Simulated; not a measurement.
# How long does HSE06 take for CdSbS2Cl?

The system is a crystal of composition CdSbS2Cl. A run at the HSE06 level (20 atoms, 2×6×2 k mesh) took 23 min, on 6 threads of an AMD EPYC 9R14 (Zen 4).

Cell: 20 atoms, space group Pnma, edges of 9.693, 3.924 and 12.590 Å, angles of 90°, 23.94 Å³ per atom. Single points with forces, stress, DOS, Bader charges, populations and fields on a grid, computed with an electronic-structure code. Settings: no spin polarisation. Each one ran with 6 threads of an AMD EPYC 9R14 (Zen 4).

| Method | Basis | k mesh | Gap (eV) | Pressure (GPa) | Largest force (eV/Å) | Wall time | Notes |
| --- | --- | --- | --- | --- | --- | --- | --- |
| r²SCAN | PAW (an earlier set), 500 eV | 4×8×4 | 1.97 | 0.0 | 0.009 | 1.8 min | also bands on a path |
| HSE06 | PAW (an earlier set), 420 eV | 2×6×2 | 2.42 | −0.3 | 0.215 | 23 min | also bands on a path |
| PBE0 | PAW (an earlier set), 420 eV | 2×6×2 | 3.09 | −0.4 | 0.239 | 4.8 min |  |

No ratio to r²SCAN is drawn for HSE06 or PBE0, since the runs differ in settings.

Starting cell: 20 atoms, space group Pnma, edges of 9.585, 3.991 and 12.443 Å, angles of 90°, 23.80 Å³ per atom. Relaxation of cell and atoms, computed with an electronic-structure code. Settings: plane waves to 500 eV with PAW (an earlier set); a 4×8×2 k mesh; no spin polarisation. r²SCAN took 4.2 min on 6 threads of an AMD EPYC 9R14 (Zen 4). Result: relaxed volume 23.94 Å³/atom, gap 1.98 eV.

The HSE06 run was launched with `dft run input.yaml --threads 6 --pin off --max-ram 14336MiB --backend cpu --events-out ev --progress --plain --runs-dir out`.

Times are wall-clock times, each measured once on a host shared with other jobs, which makes it rough. The times of the program are those of a development build of December 2026. Gaps are read on the k mesh, which can miss the band edges. Results belong to these settings; their convergence is not shown here.
